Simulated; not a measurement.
# CH4FNSi: results and run times by method

CH4FNSi has 8 atoms, and is taken here as neutral and with spin multiplicity 1. A run at the CCSD(T)/def2-SVP level (80 basis functions) took 5.7 s, on 1 thread of an Arm Neoverse V1. Every run below took under ten seconds.

Neighbour distances include: Si–F 1.62 Å, Si–N 1.70 Å, Si–C 1.69 Å, N–H 1.01 Å. Single points, run with an electronic-structure code. Settings: def2-SVP (80 functions). Each run used 1 thread of an Arm Neoverse V1.

| Method | Energy (hartree) | Correlation energy (hartree) | Wall time | Notes |
| --- | --- | --- | --- | --- |
| PBE | −484.02073 | – | 1.7 s |  |
| SVWN5 | −481.77772 | – | 1.0 s |  |
| r²SCAN | −484.26422 | – | 4.2 s |  |
| HF | −482.80100 | – | 0.71 s |  |
| CAM-B3LYP | −484.31876 | – | 2.2 s |  |
| PBE0-D4 | −484.06208 | – | 2.0 s |  |
| ωB97M-V | −484.29862 | – | 9.0 s |  |
| B2PLYP | −484.08412 | – | 3.9 s | 8 frozen orbitals |
| MP2 | −483.38218 | −0.58118 | 0.95 s | 8 frozen orbitals |
| RPA@PBE | −483.67758 | −0.91327 | 4.5 s | 8 frozen orbitals |
| CCSD(T) | −483.42853 | −0.62752 | 5.7 s | 8 frozen orbitals |

With matching settings and hardware, r²SCAN took about 2.5 times as long as PBE, PBE0-D4 about 1.2 times and B2PLYP about 2.3 times. No ratio to PBE is drawn for some of the others, because of different settings, searches for a lower state or a very short run. MP2 gives 93 % of the correlation energy of CCSD(T).

The CCSD(T) run was launched with `dft run input.yaml --threads 1 --pin off --max-ram 3480MiB --events-out events.jsonl --progress --plain --runs-dir runs`.

Each time is the wall time of a single run on a shared host, where other jobs can slow it. The program was a development build of December 2026, and later builds may differ in speed. Unless noted, its times include a search for a lower state from other starts. Results belong to these settings; their convergence is not shown here.
